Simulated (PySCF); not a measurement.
# Timings for C5H9GeNO: X3LYP and PBE0

C5H9GeNO (SMILES CO[C]1(C#N)C[CH2][GeH2]1) has 17 atoms, and is taken here as neutral and with spin multiplicity 1. An NMR calculation at the PBE0/pcSseg-1 level (205 basis functions) took 26 s in PySCF, on 1 thread of an Intel Xeon Platinum 8581C (Emerald Rapids). Every run below took under a minute.

Neighbour distances include: Ge–C 1.99 to 2.06 Å, C–O 1.40 Å, C–N 1.15 Å, C–C 1.43 to 1.54 Å. NMR calculation, run with PySCF 2.14.0 (with in-house routines). Settings: pcSseg-1 (205 functions); density fitting. PBE0 took 26 s on 1 thread of an Intel Xeon Platinum 8581C (Emerald Rapids). Result: mean C shielding 124.6 ppm, mean H shielding 28.40 ppm, HOMO–LUMO gap 6.79 eV.

Another geometry was used too. Neighbour distances include: Ge–C 1.98 to 2.02 Å, C–O 1.41 to 1.42 Å, C–N 1.15 Å, C–C 1.44 to 1.55 Å. NMR calculation, computed with PySCF 2.14.0 (with in-house routines). Settings: pcSseg-1 (205 functions); density fitting; continuum solvent, dimethylsulfoxide. X3LYP took 27 s on 1 thread of an Intel Xeon Platinum 8581C (Emerald Rapids). Result: mean C shielding 118.6 ppm, mean H shielding 28.29 ppm, HOMO–LUMO gap 6.99 eV.

Times are wall-clock times, each measured once on a host shared with other jobs, which makes it rough. Results belong to these settings; their convergence is not shown here.
